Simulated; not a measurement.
# C3H8B at 2 levels of theory: results, times and hardware

C3H8B has 12 atoms, and is taken here as neutral and with spin multiplicity 2. A run at the r²SCAN-D4/def2-SVP level (96 basis functions) needed 2.7 s, on 2 threads of an Arm Neoverse V2. Every run below took under ten seconds.

Neighbour distances: C–C 1.44 to 1.49 Å, B–C 1.66 to 1.74 Å, C–H 1.08 to 1.09 Å, B–H 1.17 Å. Single points, run with an electronic-structure code. Settings: unrestricted. Each run used 2 threads of an Arm Neoverse V2.
- r²SCAN-D4 (def2-SVP, 96 functions; no search from other starts): 2.7 s; energy −143.70915 hartree
- HF (STO-3G, 28 functions): 0.12 s; energy −141.16539 hartree

No ratio is drawn from the two times, since the runs differ in settings.

The r²SCAN-D4/def2-SVP run was launched with `dft run input.yaml --threads 2 --pin off --max-ram 4350MiB --events-out events.jsonl --progress --plain --runs-dir runs`.

Times are wall-clock times, each measured once on a shared host, where other jobs can slow it. The program was a development build of December 2026, and later builds may differ in speed. Unless noted, its times include a search for a lower state from other starts. The results hold for the settings shown, and need not be converged.
